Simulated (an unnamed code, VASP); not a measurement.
# SiF2 at 3 levels of theory: results, times and hardware

The system is a crystal of composition SiF2. A run at the HSE06 level (6 atoms, 4×4×4 k mesh) took 17 min in the unnamed code, on 1 thread of an Intel Xeon Platinum 8259CL (Cascade Lake).

Cell: 6 atoms, space group Cmcm, edges of 5.783, 5.783 and 4.141 Å, angles of 90°, 90° and 60.8°, 20.14 Å³ per atom. Single points, computed with the unnamed code. Settings: no spin polarisation. Hardware for each run: 1 thread of an Intel Xeon Platinum 8259CL (Cascade Lake).

| Method | Basis | k mesh | Gap (eV) | Pressure (GPa) | Largest force (eV/Å) | Wall time | Notes |
| --- | --- | --- | --- | --- | --- | --- | --- |
| PBE | PAW, 420 eV | 6×6×8 | 2.08 | – | – | 12 s | started from an earlier run; also analysis of states |
| r²SCAN | PAW, 500 eV | 6×6×8 | 2.31 | – | – | 31 s | started from an earlier run; also analysis of states |
| HSE06 | PAW, 420 eV | 4×4×4 | 3.10 | −2.4 | 0.693 | 17 min | also forces, stress, bands on a path, DOS and populations |

No ratio to PBE is drawn for r²SCAN or HSE06, since the runs differ in settings. The forces show that the atoms are well away from equilibrium.

The cell is the same as above. Single points with forces and stress, run with VASP 6.6.1. Settings: no spin polarisation.

| Method | Basis | k mesh | Gap (eV) | Pressure (GPa) | Largest force (eV/Å) |
| --- | --- | --- | --- | --- | --- |
| PBE | PAW (F, Si), 600 eV | 6×6×8 | 2.08 | 0.3 | 0.252 |
| r²SCAN | PAW (F, Si), 660 eV | 6×6×8 | 2.32 | −2.2 | 0.339 |
| HSE06 | PAW (F, Si), 520 eV | 4×4×4 | 3.11 | −2.1 | 0.476 |

The HSE06 (unnamed code) run was launched with `dft run input.yaml --threads 1 --pin off --max-ram 2560MiB --backend cpu --events-out ev --progress --plain --runs-dir out`.

Times are wall-clock times, each measured once on a host shared with other jobs, which makes it rough. The times of the unnamed code are those of a development build of December 2026. Gaps are read on the k mesh, which can miss the band edges. The results hold for the settings shown, and need not be converged.
